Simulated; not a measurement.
The cost of calculations on GaPNHF

GaPNHF (SMILES [NH-][P-][Ga+][F]) has 5 atoms, and is taken here with a charge of −1 and with spin multiplicity 1. A run at the r²SCAN-D4/def2-SVPD level (113 basis functions) finished in 1.9 s, on 2 threads of an Arm Neoverse V1. Every run below took under ten seconds.

Neighbour distances: Ga–P 2.78 Å, Ga–F 1.92 Å, P–N 1.58 Å, N–H 1.05 Å. Single points, run with an electronic-structure code. Each one ran with 2 threads of an Arm Neoverse V1.

Method     Basis                      Energy (hartree)  Wall time  Notes
r²SCAN-D4  def2-SVPD (113 functions)  −2420.90066       1.9 s      no search from other starts
HF         STO-3G (38 functions)      −2389.88426       0.89 s

No ratio is drawn from the two times, since the runs differ in settings.

The r²SCAN-D4/def2-SVPD run was launched with:
    dft run input.yaml --threads 2 --pin off --max-ram 4350MiB --events-out events.jsonl --progress --plain --runs-dir runs

Times are wall-clock times, each measured once on a host shared with other jobs, which makes it rough. The program was a development build of December 2026, and later builds may differ in speed. Unless noted, its times include a search for a lower state from other starts. The results hold for the settings shown, and need not be converged.
